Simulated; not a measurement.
C2H3ClF2Zn at 4 levels of theory: results, times and hardware

C2H3ClF2Zn (SMILES FC(F)[CH2][Zn][Cl]) has 9 atoms, and is taken here as neutral and with spin multiplicity 1. A run at the CCSD(T)/def2-SVP level (120 basis functions) finished in 46 s, on 2 threads of an AMD EPYC 7R43 (Zen 3). Every run below took under a minute.

Neighbour distances include: Zn–Cl 2.12 Å, Zn–C 1.94 Å, C–F 1.37 to 1.38 Å, C–C 1.51 Å. Single points, run with an electronic-structure code. Each run used 2 threads of an AMD EPYC 7R43 (Zen 3).

Method   Basis                       Energy (hartree)  Correlation energy (hartree)  HOMO–LUMO gap (eV)  Dipole (D)  Wall time  Notes
PBE0     def2-SVPD (171 functions)   −2516.10777       –                             8.06                2.42        13 s       also forces
MP2      def2-TZVPP (272 functions)  −2515.70842       −1.85469                      –                   –           14 s       14 frozen orbitals
CCSD(T)  def2-SVP (120 functions)    −2514.29326       −1.18017                      –                   –           46 s       14 frozen orbitals

No ratio to PBE0/def2-SVPD is drawn for MP2/def2-TZVPP or CCSD(T)/def2-SVP, since the runs differ in settings.

Another geometry was used too. Neighbour distances include: Zn–Cl 2.12 Å, Zn–C 2.03 Å, C–F 1.37 Å, C–C 1.50 Å. Single point, computed with an electronic-structure code. Settings: def2-SVP (120 functions); no search from other starts. r²SCAN-D4 took 5.1 s on 2 threads of an AMD EPYC 7R43 (Zen 3). Result: energy −2516.56582 hartree, HOMO–LUMO gap 5.67 eV.

The CCSD(T)/def2-SVP run was launched with:
    dft run input.yaml --threads 2 --pin off --max-ram 4350MiB --events-out events.jsonl --progress --plain --runs-dir runs

Each time is the wall time of a single run on a shared host, where other jobs can slow it. The program was a development build of December 2026, and later builds may differ in speed. Unless noted, its times include a search for a lower state from other starts. Results belong to these settings; their convergence is not shown here.
